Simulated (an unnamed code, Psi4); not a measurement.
# CH3BF: results and run times by method

CH3BF has 6 atoms, and is taken here as neutral and with spin multiplicity 2. A run at the CCSD(T)/def2-SVP level (57 basis functions) took 3.3 s in the unnamed code, on 1 thread of an Arm Neoverse V2.

Neighbour distances: B–F 1.32 Å, B–C 1.56 Å, C–H 1.10 to 1.11 Å. Single points, run with the unnamed code. Settings: def2-SVP (57 functions); unrestricted. Each one ran with 1 thread of an Arm Neoverse V2.

| Method | Energy (hartree) | Correlation energy (hartree) | Wall time | Notes |
| --- | --- | --- | --- | --- |
| PBE | −164.26532 | – | 1.1 s |  |
| SVWN5 | −163.15751 | – | 0.62 s |  |
| r²SCAN | −164.37659 | – | 2.9 s |  |
| HF | −163.61066 | – | 0.28 s |  |
| B3LYP | −164.46681 | – | 1.4 s |  |
| PBE0-D4 | −164.28271 | – | 1.5 s |  |
| ωB97M-V | −164.39058 | – | 6.0 s |  |
| B2PLYP | −164.30778 | – | 1.9 s | 3 frozen orbitals |
| MP2 | −164.00098 | −0.39031 | 0.34 s | 3 frozen orbitals |
| CCSD(T) | −164.03644 | −0.42577 | 3.3 s | 3 frozen orbitals |

No ratio to PBE is drawn for the higher levels, because of different settings or searches for a lower state. MP2 gives 92 % of the correlation energy of CCSD(T).

Another geometry was used too. Neighbour distances: B–F 1.31 Å, B–C 1.55 Å, C–H 1.09 Å. Single points, computed with Psi4 1.11. Settings: unrestricted.

| Method | Basis | Energy (hartree) | Correlation energy (hartree) | Dipole (D) | Notes |
| --- | --- | --- | --- | --- | --- |
| BLYP | pcseg-1 (57 functions) | −164.51139 | – | 1.31 |  |
| r²SCAN | def2-SVP (57 functions) | −164.37646 | – | 1.36 |  |
| TPSSh-D3(BJ) | 6-31+G** (72 functions) | −164.70526 | – | 1.45 | DKH2; Cholesky decomposition; Cartesian functions |
| CCSD(T) | 3-21G (33 functions) | −163.12420 | −0.27155 | – | 3 frozen orbitals |

No ratio to BLYP/pcseg-1 is drawn for r²SCAN/def2-SVP, TPSSh-D3(BJ)/6-31+G** or CCSD(T)/3-21G, since the runs differ in hardware and settings.

The CCSD(T)/def2-SVP run was launched with `dft run molecule.yaml --threads 1 --pin off --max-ram 3480MiB --events-out events.jsonl --progress --plain --runs-dir runs`.

Each time is the wall time of a single run on a shared host, where other jobs can slow it. The times of the unnamed code are those of a development build of December 2026. Unless noted, its times include a search for a lower state from other starts. Results belong to these settings; their convergence is not shown here.
